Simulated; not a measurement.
# GaBSiH6S at 2 levels of theory: results, times and hardware

GaBSiH6S has 10 atoms, and is taken here with a charge of +1 and with spin multiplicity 2. A run at the B2GP-PLYP/def2-SVP level (112 basis functions) took 8.0 s, on 4 threads of an Arm Neoverse V1.

Neighbour distances include: Ga–S 2.29 Å, B–S 1.76 Å, B–Si 2.00 Å, Ga–H 1.56 Å. Single point with forces, computed with an electronic-structure code. Settings: def2-TZVPP (247 functions); unrestricted. ωB97X took 58 s on 4 threads of an Arm Neoverse V1. Result: energy −2640.71900 hartree.

Another geometry was used too. Neighbour distances include: Ga–S 2.38 Å, B–S 1.77 Å, B–Si 2.02 Å, Ga–H 1.48 to 1.61 Å. The geometry need not be a minimum. Single point, computed with an electronic-structure code. Settings: def2-SVP (112 functions); unrestricted. B2GP-PLYP (20 frozen orbitals) took 8.0 s on 4 threads of an Arm Neoverse V1. Result: energy −2639.26011 hartree.

The B2GP-PLYP/def2-SVP run was launched with `dft run in.yaml --threads 4 --pin off --events-out ev --progress --plain --max-ram 10444MiB`.

Times are wall-clock times, each measured once on a shared host, where other jobs can slow it. The times of the program are those of a development build of December 2026. Unless noted, its times include a search for a lower state from other starts. The results hold for the settings shown, and need not be converged.
